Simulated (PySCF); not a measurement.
# What OPBE and ωB97X cost for C4H7O2

C4H7O2 (SMILES C=C([O-])OCC) has 13 atoms, and is taken here with a charge of −1 and with spin multiplicity 1. A run at the ωB97X-D3(BJ)/ma-def2-TZVP level (252 basis functions) took 23 s in PySCF, on 1 thread of an Intel Xeon Platinum 8488C (Sapphire Rapids). Every run below took under a minute.

Neighbour distances: C–O 1.25 to 1.43 Å, C–C 1.38 to 1.52 Å, C–H 1.09 to 1.11 Å. Single points, computed with PySCF 2.14.0 (with in-house routines). Settings: density fitting. Each run used 1 thread of an Intel Xeon Platinum 8488C (Sapphire Rapids).
- OPBE (def2-SVPD, 182 functions; continuum solvent, dimethylsulfoxide): 6.6 s; energy −306.84885 hartree, HOMO–LUMO gap 3.90 eV
- ωB97X-D3(BJ) (ma-def2-TZVP, 252 functions; also fields on a grid): 23 s; energy −307.32831 hartree, HOMO–LUMO gap 6.25 eV

No cost ratio is given, since the runs differ in settings.

Times are wall-clock times, each measured once on a host shared with other jobs, which makes it rough. Results belong to these settings; their convergence is not shown here.
